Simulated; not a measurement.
# Timings for C3H8Ge: PBE, PBE0 and more

C3H8Ge has 12 atoms, and is taken here with a charge of +1 and with spin multiplicity 2. A run at the PBE0-D4/def2-TZVP level (189 basis functions) finished in 13 s, on 4 threads of an Intel Xeon at 2.5 GHz, building on an earlier run.

Neighbour distances: Ge–C 1.94 to 1.96 Å, C–C 1.34 Å, Ge–H 1.54 Å, C–H 1.10 Å. Single points, computed with an electronic-structure code. Settings: def2-TZVP (189 functions); unrestricted; no search from other starts; started from an earlier run. Each one ran with 4 threads of an Intel Xeon at 2.5 GHz.
- PBE-D4: 7.5 s; energy −2195.31696 hartree
- r²SCAN-D4: 12 s; energy −2195.71408 hartree
- PBE0-D4: 13 s; energy −2195.38579 hartree

No ratio to PBE-D4 is drawn for r²SCAN-D4 or PBE0-D4, because of a start from an earlier run.

The PBE0-D4 run was launched with `dft run in.yaml --threads 4 --pin off --events-out ev --progress --plain --max-ram 3916MiB`.

Each time is the wall time of a single run on a shared host, where other jobs can slow it. The times of the program are those of a development build of December 2026. Results belong to these settings; their convergence is not shown here.
